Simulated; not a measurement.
# The cost of calculations on AgPH2S

AgPH2S has 5 atoms, and is taken here as neutral and with spin multiplicity 1. A run at the r²SCAN-D4/def2-SVP level (77 basis functions) needed 3.0 s, on 1 thread of an Arm Neoverse V1.

Neighbour distances include: Ag–S 2.67 Å, Ag–P 2.42 Å, P–S 1.96 Å, Ag–H 1.57 Å. Single points, run with an electronic-structure code. Each one ran with 1 thread of an Arm Neoverse V1.
- r²SCAN-D4 (def2-SVP, 77 functions; no search from other starts; core potential): 3.0 s; energy −887.45295 hartree
- HF (STO-3G, 47 functions): 1.1 s; energy −5877.77836 hartree

No ratio is drawn from the two times, since the runs differ in settings.

The r²SCAN-D4/def2-SVP run was launched with `dft run input.yaml --threads 1 --pin off --max-ram 2610MiB --events-out events.jsonl --progress --plain --runs-dir runs`.

Each time is the wall time of a single run on a host shared with other jobs, which makes it rough. The times of the program are those of a development build of December 2026. Unless noted, its times include a search for a lower state from other starts. Results belong to these settings; their convergence is not shown here.
